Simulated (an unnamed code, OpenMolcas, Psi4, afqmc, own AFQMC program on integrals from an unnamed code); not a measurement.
# Timings for Si2NH6: PBE, AFQMC/CISD and more

Si2NH6 (SMILES [SiH2]N[SiH3]) has 9 atoms, and is taken here as neutral and with spin multiplicity 2. A run at the AFQMC/CISD/def2-TZVP level (141 basis functions) finished in afqmc, on one NVIDIA H100 GPU and 2 threads of an AMD EPYC 7R13 (Zen 3), building on an earlier run.

Neighbour distances: Si–N 1.73 Å, Si–H 1.48 to 1.49 Å, N–H 1.01 Å. Single points, computed with the unnamed code. Settings: cc-pVDZ (80 functions); unrestricted. Each one ran with 1 thread of an Arm Neoverse V1.

| Method | Energy (hartree) | Correlation energy (hartree) | Wall time | Notes |
| --- | --- | --- | --- | --- |
| BLYP | −637.27013 | – | 9.9 s |  |
| PBE | −636.93101 | – | 11 s |  |
| r²SCAN | −637.22847 | – | 21 s |  |
| HF | −635.80035 | – | 3.6 s |  |
| B3LYP | −637.35849 | – | 13 s |  |
| HSE06 | −636.98547 | – | 15 s |  |
| PBE0 | −637.00188 | – | 14 s |  |
| B2PLYP | −636.99624 | – | 13 s | 11 frozen orbitals |
| MP2 | −636.15932 | −0.35897 | 3.6 s | 11 frozen orbitals |
| RPA@PBE | −636.42649 | −0.66138 | 14 s | 11 frozen orbitals |
| CCSD(T) | −636.21898 | −0.41864 | 32 s | 11 frozen orbitals |

No ratio to PBE is drawn for the higher levels, because of different settings or searches for a lower state. MP2 gives 86 % of the correlation energy of CCSD(T).

Another geometry was used too. Neighbour distances: Si–N 1.75 Å, Si–H 1.49 to 1.50 Å, N–H 1.02 Å. Single point, run with afqmc (an in-house AFQMC program). Settings: def2-TZVP (141 functions); unrestricted; 19 correlated electrons; integrals made beforehand. AFQMC/CISD (phaseless, with the CISD trial state; statistical error 0.39 millihartree) result: energy −636.35121 hartree.

Neighbour distances: Si–N 1.73 Å, Si–H 1.48 to 1.49 Å, N–H 1.01 Å. Single points, run with Psi4 1.11. Settings: cc-pVDZ (80 functions); unrestricted.

| Method | Energy (hartree) | Correlation energy (hartree) | Dipole (D) | Hardware | Notes |
| --- | --- | --- | --- | --- | --- |
| SVWN5 | −634.49114 | – | 1.20 | 1 thread, Intel Xeon 6975P-C (Granite Rapids) | also forces |
| r²SCAN | −637.22841 | – | 1.09 | 1 thread, Intel Xeon 6975P-C (Granite Rapids) | also forces |
| HF | −635.80035 | – | 0.98 | 1 thread, AMD EPYC 9R45 (Zen 5) | also forces |
| BHLYP | −637.28318 | – | 1.02 | 1 thread, Intel Xeon 6975P-C (Granite Rapids) | also forces |
| DSD-PBEP86 | −636.60991 | – | – | 1 thread, Intel Xeon Platinum 8488C (Sapphire Rapids) | 11 frozen orbitals; density fitting for correlation |
| MP2 | −636.15932 | −0.35897 | – | 1 thread, AMD EPYC 9R45 (Zen 5) | 11 frozen orbitals |
| MP3 | −636.19754 | −0.39720 | – | 1 thread, Intel Xeon Platinum 8488C (Sapphire Rapids) | 11 frozen orbitals |
| CCSD(T) | −636.21898 | −0.41864 | – | 1 thread, Intel Xeon 6975P-C (Granite Rapids) | 11 frozen orbitals |

MP2 gives 86 % of the correlation energy of CCSD(T).

The geometry is the same as just above. Single points, computed with OpenMolcas 26.06. Settings: cc-pVDZ (80 functions). Each run used 1 thread of an Intel Xeon Platinum 8259CL (Cascade Lake).

| Method | Energy (hartree) | Dipole (D) | Notes |
| --- | --- | --- | --- |
| PBE | −636.93101 | 1.14 | unrestricted; also forces |
| r²SCAN | −637.22850 | 1.09 | unrestricted |
| HF | −635.80035 | 0.98 | unrestricted; also forces |
| PBE0 | −637.00187 | 1.06 | unrestricted; also forces |
| CCSD(T) | −636.21896 | – | 11 frozen orbitals; restricted open-shell |

At the same numerical settings on the same kind of machine, PBE0 took about as long as PBE. No ratio to PBE is drawn for r²SCAN or CCSD(T), since the runs differ in settings.

The AFQMC/CISD/def2-TZVP run was launched with `afqmc ham --method phaseless --trial cisd --walkers 600 --populations 10 --least-time 60 --time-step 0.005 --steps-per-block 50 --equilibration-blocks 28 --max-blocks 4000 --target-error 0.00026 --factor-cut 1e-05 --start spin_pure --seed 6234 --release-times 0.24,0.51,0.99,1.5 --release-step 0.03 --release-every 4 --taylor-order 6`.

Times are wall-clock times, each measured once on a shared host, where other jobs can slow it. The times of the unnamed code are those of a development build of December 2026. Unless noted, its times include a search for a lower state from other starts. Results belong to these settings; their convergence is not shown here.
